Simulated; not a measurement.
# C5H10: results and run times by method

C5H10 (SMILES C1CCCC1) has 15 atoms, and is taken here as neutral and with spin multiplicity 3, which need not be its ground state. A run at the CCSD(T)/def2-SVP level (120 basis functions) finished in 11 min, on 1 thread of an Arm Neoverse V2.

Neighbour distances: C–C 1.52 to 1.54 Å, C–H 1.09 to 1.10 Å. Single points, run with an electronic-structure code. Settings: def2-SVP (120 functions); unrestricted. Each one ran with 1 thread of an Arm Neoverse V2.

| Method | Energy (hartree) | Correlation energy (hartree) | Wall time | Notes |
| --- | --- | --- | --- | --- |
| BLYP | −195.97325 | – | 47 s |  |
| PBE | −195.82796 | – | 42 s |  |
| r²SCAN | −195.96524 | – | 2.5 min |  |
| HF | −194.66143 | – | 43 s |  |
| B3LYP | −196.09225 | – | 89 s |  |
| BHLYP | −195.93101 | – | 52 s |  |
| PBE0 | −195.84604 | – | 2.1 min |  |
| B2PLYP | −195.82882 | – | 2.0 min | 5 frozen orbitals |
| MP2 | −195.36444 | −0.70301 | 47 s | 5 frozen orbitals |
| CCSD(T) | −195.46653 | −0.80510 | 11 min | 5 frozen orbitals |

No ratio to PBE is drawn for the higher levels, because of different settings or searches for a lower state. MP2 gives 87 % of the correlation energy of CCSD(T). The T1 diagnostic reaches 0.053, so coupled cluster is less dependable here than usual.

The CCSD(T) run was launched with `dft run run.yaml --threads 1 --pin off --max-ram 3480MiB --events-out events.jsonl --progress --plain --runs-dir runs`.

Each time is the wall time of a single run on a host shared with other jobs, which makes it rough. The times of the program are those of a development build of December 2026. Unless noted, its times include a search for a lower state from other starts. The results hold for the settings shown, and need not be converged.
